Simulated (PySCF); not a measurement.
# What revPBE and B3LYP cost for CeN6H18

CeN6H18 has 25 atoms, and is taken here with a charge of +3 and with spin multiplicity 1. A run at the B3LYP level (207 basis functions) needed 21 s in PySCF, on 4 threads of an Arm Neoverse V1, building on an earlier run.

Neighbour distances: Ce–N 2.68 Å, N–H 1.03 Å. Single points with forces, computed with PySCF 2.14.0. Settings: Ce lcecp-1-SVP with ECP47, N def2-SVP, H def2-SVP (207 functions); density fitting; one f electron in the core, outside the multiplicity; started from an earlier run. Hardware for each run: 4 threads of an Arm Neoverse V1.
- revPBE: 20 s; energy −370.51955 hartree, HOMO–LUMO gap 5.70 eV
- M06-L: 36 s; energy −370.56067 hartree, HOMO–LUMO gap 6.50 eV
- TPSS: 36 s; energy −370.63152 hartree, HOMO–LUMO gap 5.97 eV
- B3LYP: 21 s; energy −370.60873 hartree, HOMO–LUMO gap 7.56 eV

No ratio to revPBE is drawn for M06-L, TPSS or B3LYP, because of a start from an earlier run.

The B3LYP run was launched with `OMP_NUM_THREADS=4 python run.py`.

Each time is the wall time of a single run on a host shared with other jobs, which makes it rough. Results belong to these settings; their convergence is not shown here.
